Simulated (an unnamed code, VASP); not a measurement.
# What r²SCAN cost for P2S3

The system is a crystal of composition P2S3. A relaxation of cell and atoms at the r²SCAN+rVV10 level (10 atoms, 6×6×6 k mesh) finished in 1.7 min in the unnamed code, on 4 threads of an Intel Xeon 6975P-C (Granite Rapids).

Starting cell: 10 atoms, space group R-3c, edges of 7.544 Å, angles of 45.5°, 19.93 Å³ per atom. Relaxation of cell and atoms, computed with the unnamed code. Settings: plane waves to 500 eV with PAW; a 6×6×6 k mesh; no spin polarisation. r²SCAN+rVV10 took 1.7 min on 4 threads of an Intel Xeon 6975P-C (Granite Rapids). Result: relaxed volume 22.39 Å³/atom, no gap.

Another cell: 10 atoms, space group R-3c, edges of 7.445 Å, angles of 62.7°, 30.93 Å³ per atom. Single point with forces and stress, run with VASP 6.6.1. Settings: plane waves to 520 eV with PAW (P, S); a 6×6×6 k mesh; no spin polarisation; PBE. Result: gap 2.01 eV, pressure −0.3 GPa, largest force 0.136 eV/Å.

The r²SCAN+rVV10 run was launched with `dft run input.yaml --threads 4 --pin off --max-ram 4608MiB --backend cpu --events-out ev --progress --plain --runs-dir out`.

Each time is the wall time of a single run on a shared host, where other jobs can slow it. The times of the unnamed code are those of a development build of December 2026. Gaps are read on the k mesh, which can miss the band edges. Results belong to these settings; their convergence is not shown here.
